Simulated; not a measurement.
# C2H4FSi at 6 levels of theory: results, times and hardware

C2H4FSi has 8 atoms, and is taken here with a charge of +1 and with spin multiplicity 1. A run at the CCSD(T)/def2-TZVPP level (191 basis functions) needed 60 s, on 2 threads of an Intel Xeon Platinum 8259CL (Cascade Lake). Every run below took under five minutes.

Neighbour distances include: Si–F 1.91 Å, Si–C 1.77 Å, C–C 1.21 Å, Si–H 1.47 Å. Single points, computed with an electronic-structure code. Settings: def2-TZVPP (191 functions). Hardware for each run: 2 threads of an Intel Xeon Platinum 8259CL (Cascade Lake).

| Method | Energy (hartree) | Correlation energy (hartree) | HOMO–LUMO gap (eV) | Wall time | Notes |
| --- | --- | --- | --- | --- | --- |
| PBE-D4 | −467.32991 | – | – | 2.9 s |  |
| r²SCAN-D4 | −467.56145 | – | – | 5.5 s |  |
| B3LYP-D4 | −467.71296 | – | – | 4.1 s |  |
| PBE0-D4 | −467.36260 | – | 6.47 | 4.8 s |  |
| ωB97M-V | −467.59957 | – | – | 11 s |  |
| CCSD(T) | −466.91589 | −0.71948 | – | 60 s | 8 frozen orbitals |

With matching settings and hardware, r²SCAN-D4 took about 1.9 times as long as PBE-D4, ωB97M-V about 3.9 times and CCSD(T) about 21 times.

The CCSD(T) run was launched with `dft run in.yaml --threads 2 --pin off --events-out ev --progress --plain --max-ram 4352MiB`.

Each time is the wall time of a single run on a host shared with other jobs, which makes it rough. The times of the program are those of a development build of December 2026. Unless noted, its times include a search for a lower state from other starts. The results hold for the settings shown, and need not be converged.
